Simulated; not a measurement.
How long does CCSD(T) take for C5Si4?

C5Si4 has 9 atoms, and is taken here as neutral and with spin multiplicity 1. A run at the CCSD(T)/def2-SVP level (142 basis functions) took 17 s, on 4 threads of an Intel Xeon Platinum 8488C (Sapphire Rapids), building on an earlier run. Every run below took under a minute.

Neighbour distances: Si–Si 2.44 to 2.70 Å, Si–C 1.79 to 2.25 Å, C–C 1.25 to 1.45 Å. Single points, run with an electronic-structure code. Settings: no search from other starts; started from an earlier run. Each one ran with 4 threads of an Intel Xeon Platinum 8488C (Sapphire Rapids).

Method     Basis                      Energy (hartree)  Correlation energy (hartree)  HOMO–LUMO gap (eV)  Dipole (D)  Wall time  Notes
PBE-D4     def2-TZVP (303 functions)  −1347.54653       –                             1.09                3.56        5.0 s      also forces
r²SCAN-D4  def2-TZVP (303 functions)  −1348.11429       –                             1.31                –           7.0 s
HF         def2-TZVP (303 functions)  −1344.83976       –                             7.72                –           6.5 s
HSE06-D4   def2-TZVP (303 functions)  −1347.59441       –                             2.08                –           7.5 s
PBE0-D4    def2-TZVP (303 functions)  −1347.62875       –                             2.83                –           10 s
CCSD(T)    def2-SVP (142 functions)   −1345.29643       −1.06849                      –                   –           17 s       25 frozen orbitals

No ratio to PBE-D4/def2-TZVP is drawn for the higher levels, since the runs differ in settings.

The CCSD(T)/def2-SVP run was launched with:
    dft run in.yaml --threads 4 --pin off --events-out ev --progress --plain --max-ram 4787MiB

Times are wall-clock times, each measured once on a shared host, where other jobs can slow it. The times of the program are those of a development build of December 2026. The results hold for the settings shown, and need not be converged.
